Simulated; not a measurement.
# The cost of calculations on Cu16Ga16Se32O

The system is a supercell of composition Cu16Ga16Se32O. A run at the r²SCAN level (65 atoms, 1×1×1 shifted k mesh) took 14 s, on one NVIDIA H100 GPU and 4 threads of an AMD EPYC 7R13 (Zen 3). Every run below took under a minute.

Cell: 65 atoms, edges of 11.140, 11.140 and 11.071 Å, angles of 90°, 21.14 Å³ per atom. Single point with forces, populations and analysis of states, run with an electronic-structure code. Settings: plane waves to 500 eV with PAW; a 1×1×1 shifted k mesh; no spin polarisation; symmetry off. r²SCAN took 14 s on one NVIDIA H100 GPU and 4 threads of an AMD EPYC 7R13 (Zen 3). Result: gap 0.42 eV, largest force 0.250 eV/Å.

Starting cell: 65 atoms, edges of 11.140, 11.140 and 11.071 Å, angles of 90°, 21.14 Å³ per atom. Its atoms' positions may differ from those above. Relaxation of the atoms, computed with an electronic-structure code. Further output: populations. Settings: plane waves to 420 eV with PAW; a 1×1×1 shifted k mesh; no spin polarisation; symmetry off. PBEsol took 47 s on one NVIDIA H100 GPU and 4 threads of an AMD EPYC 7R13 (Zen 3). Result: gap 1.29 eV.

The r²SCAN run was launched with `dft run in.yaml --threads 4 --pin off --max-ram 58900MiB --runs-dir r --events-out ev --progress --plain --backend cuda --devices 0, --max-vram 37GiB`.

Each time is the wall time of a single run on a shared host, where other jobs can slow it. Other jobs may have used the GPU too. The times of the program are those of a development build of December 2026. Gaps lie between the cell's highest filled and lowest empty level on the k mesh. Results belong to these settings; their convergence is not shown here.
